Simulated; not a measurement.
# The cost of calculations on ZrSiH3

ZrSiH3 has 5 atoms, and is taken here with a charge of +1 and with spin multiplicity 1. A run at the CCSDT(Q)/def2-SVP level (64 basis functions) took 52 s, on 1 thread of an Arm Neoverse V2. Every run below took under five minutes.

Neighbour distances: Zr–Si 2.70 Å, Si–H 1.50 Å. Single points, computed with an electronic-structure code. Settings: def2-SVP (64 functions); core potential. Each run used 1 thread of an Arm Neoverse V2.

| Method | Energy (hartree) | Correlation energy (hartree) | Wall time | Notes |
| --- | --- | --- | --- | --- |
| PBE | −337.69780 | – | 69 s | unrestricted |
| r²SCAN | −337.83930 | – | 3.1 min | unrestricted; also forces |
| HF | −336.78542 | – | 9.5 s | unrestricted |
| B3LYP | −337.88897 | – | 1.8 min | unrestricted |
| CAM-B3LYP | −337.80338 | – | 1.8 min | unrestricted |
| r²SCAN0 | −337.80389 | – | 2.3 min | unrestricted |
| B2PLYP | −337.55521 | – | 2.3 min | 9 frozen orbitals; unrestricted |
| RPA@PBE | −337.07659 | −0.32156 | 2.2 min | 9 frozen orbitals; unrestricted |
| MRCISD+Q(8,8) | −336.94784 | – | 43 s | frozen core |
| CCSD(T) | −336.95173 | −0.21156 | 31 s | 9 frozen orbitals; also forces |
| CCSDT(Q) | −336.95472 | −0.21454 | 52 s | 9 frozen orbitals |

On like hardware and at like settings, CCSDT(Q) took about 1.2 times as long as MRCISD+Q(8,8). No ratio to MRCISD+Q(8,8) is drawn for CCSD(T), since the runs differ in settings. ⟨S²⟩ of the unrestricted determinant reaches 1.01, against 0.00 for a pure spin state. CCSDT(Q) lies 2.99 millihartree below CCSD(T).

The CCSDT(Q) run was launched with `dft run in.yaml --threads 1 --pin off --events-out ev --progress --plain --max-ram 2393MiB`.

Times are wall-clock times, each measured once on a host shared with other jobs, which makes it rough. The times of the program are those of a development build of December 2026. Unless noted, its times include a search for a lower state from other starts. Results belong to these settings; their convergence is not shown here.
